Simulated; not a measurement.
# C5H5FN2O: results and run times by method

C5H5FN2O (SMILES OCc1nccnc1F) has 14 atoms, and is taken here as neutral and with spin multiplicity 1. A run at the CCSD(T)/def2-SVP level (151 basis functions) finished in 67 s, on 4 threads of an Arm Neoverse V1. Every run below took under five minutes.

Neighbour distances include: C–F 1.33 Å, C–O 1.39 Å, C–N 1.30 to 1.34 Å, C–C 1.39 to 1.51 Å. Single points, run with an electronic-structure code. Hardware for each run: 4 threads of an Arm Neoverse V1.
- MP2 (def2-TZVPP, 349 functions; 9 frozen orbitals): 14 s; energy −477.28254 hartree, correlation energy −1.66611 hartree
- CCSD(T) (def2-SVP, 151 functions; 9 frozen orbitals): 67 s; energy −476.48340 hartree, correlation energy −1.42299 hartree

No ratio is drawn from the two times, since the runs differ in settings.

Another geometry was used too. Neighbour distances include: C–F 1.34 Å, C–O 1.40 Å, C–N 1.31 to 1.33 Å, C–C 1.38 to 1.50 Å. Single point, computed with an electronic-structure code. Settings: def2-SVP (151 functions); no search from other starts. r²SCAN-D4 took 2.4 s on 4 threads of an Arm Neoverse V1. Result: energy −477.49076 hartree.

The CCSD(T)/def2-SVP run was launched with `dft run input.yaml --threads 4 --pin off --max-ram 7830MiB --events-out events.jsonl --progress --plain --runs-dir runs`.

Each time is the wall time of a single run on a shared host, where other jobs can slow it. The times of the program are those of a development build of December 2026. Unless noted, its times include a search for a lower state from other starts. The results hold for the settings shown, and need not be converged.
